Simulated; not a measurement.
# Sn2Se: results and run times by method

Sn2Se has 3 atoms, and is taken here with a charge of +1 and with spin multiplicity 2. A run at the CCSD(T)/def2-SVP level (84 basis functions) needed 4.9 s, on 4 threads of an Arm Neoverse V2, building on an earlier run. Every run below took under a minute.

Neighbour distances: Sn–Se 2.50 Å. Single points, run with an electronic-structure code. Settings: unrestricted; no search from other starts; core potential; started from an earlier run. Each run used 4 threads of an Arm Neoverse V2.
- PBE-D4 (def2-TZVP, 148 functions; also forces): 3.6 s; energy −2829.62764 hartree
- r²SCAN-D4 (def2-TZVP, 148 functions): 13 s; energy −2830.12444 hartree
- HF (def2-TZVP, 148 functions): 2.7 s; energy −2826.39154 hartree
- PBE0-D4 (def2-TZVP, 148 functions): 4.2 s; energy −2829.70576 hartree
- ωB97X-V (def2-TZVP, 148 functions): 16 s; energy −2829.68775 hartree
- CCSD(T) (def2-SVP, 84 functions; 17 frozen orbitals): 4.9 s; energy −2826.49504 hartree, correlation energy −0.41455 hartree

No ratio to PBE-D4/def2-TZVP is drawn for the higher levels, since the runs differ in settings. ⟨S²⟩ of the unrestricted determinant reaches 0.98, against 0.75 for a pure spin state.

The CCSD(T)/def2-SVP run was launched with `dft run in.yaml --threads 4 --pin off --events-out ev --progress --plain --max-ram 3916MiB`.

Each time is the wall time of a single run on a host shared with other jobs, which makes it rough. The program was a development build of December 2026, and later builds may differ in speed. Results belong to these settings; their convergence is not shown here.
